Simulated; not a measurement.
# What HF and r²SCAN cost for C5H6N2Si

C5H6N2Si (SMILES C#Cc1c[nH]c([SiH3])n1) has 14 atoms, and is taken here as neutral and with spin multiplicity 1. A run at the r²SCAN-D4/def2-SVP level (146 basis functions) needed 6.3 s, on 2 threads of an Intel Xeon at 2.5 GHz (Skylake/Cascade Lake). Every run below took under ten seconds.

Neighbour distances include: Si–C 1.87 Å, C–N 1.31 to 1.37 Å, C–C 1.20 to 1.41 Å, Si–H 1.46 to 1.47 Å. Single points, run with an electronic-structure code. Hardware for each run: 2 threads of an Intel Xeon at 2.5 GHz (Skylake/Cascade Lake).

| Method | Basis | Energy (hartree) | HOMO–LUMO gap (eV) | Wall time | Notes |
| --- | --- | --- | --- | --- | --- |
| r²SCAN-D4 | def2-SVP (146 functions) | −592.54621 | 4.82 | 6.3 s | no search from other starts |
| HF | STO-3G (50 functions) | −583.50314 | – | 1.1 s |  |

No ratio is drawn from the two times, since the runs differ in settings.

The r²SCAN-D4/def2-SVP run was launched with `dft run input.yaml --threads 2 --pin off --max-ram 5220MiB --events-out events.jsonl --progress --plain --runs-dir runs`.

Times are wall-clock times, each measured once on a shared host, where other jobs can slow it. The times of the program are those of a development build of December 2026. Unless noted, its times include a search for a lower state from other starts. Results belong to these settings; their convergence is not shown here.
